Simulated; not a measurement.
What PBE and PBE0 cost for C3H12ClN3Si

C3H12ClN3Si has 20 atoms, and is taken here with a charge of +1 and with spin multiplicity 2. A run at the PBE0-D4/def2-TZVP level (332 basis functions) finished in 30 s, on 4 threads of an Intel Xeon at 2.7 GHz, building on an earlier run.

Neighbour distances include: Si–Cl 2.04 Å, Si–N 1.71 to 1.75 Å, C–N 1.44 to 1.45 Å, N–H 1.02 Å. Single points, run with an electronic-structure code. Settings: def2-TZVP (332 functions); unrestricted; no search from other starts; started from an earlier run. Each one ran with 4 threads of an Intel Xeon at 2.7 GHz.

Method   Energy (hartree)  Wall time
PBE-D4   −1034.79554       8.5 s
PBE0-D4  −1034.87685       30 s

No ratio is drawn from the two times, because of a start from an earlier run.

Neighbour distances at the start include: Si–Cl 2.12 Å, Si–N 1.71 Å, C–N 1.45 Å, N–H 1.02 Å. Geometry optimisation, run with an electronic-structure code. Settings: def2-SVP (180 functions); unrestricted; no search from other starts. r²SCAN-D4 took 1.7 min on 4 threads of an Intel Xeon at 2.7 GHz. Result: energy −1034.67754 hartree.

The PBE0-D4/def2-TZVP run was launched with:
    dft run in.yaml --threads 4 --pin off --events-out ev --progress --plain --max-ram 4787MiB

Each time is the wall time of a single run on a shared host, where other jobs can slow it. The program was a development build of December 2026, and later builds may differ in speed. Results belong to these settings; their convergence is not shown here.
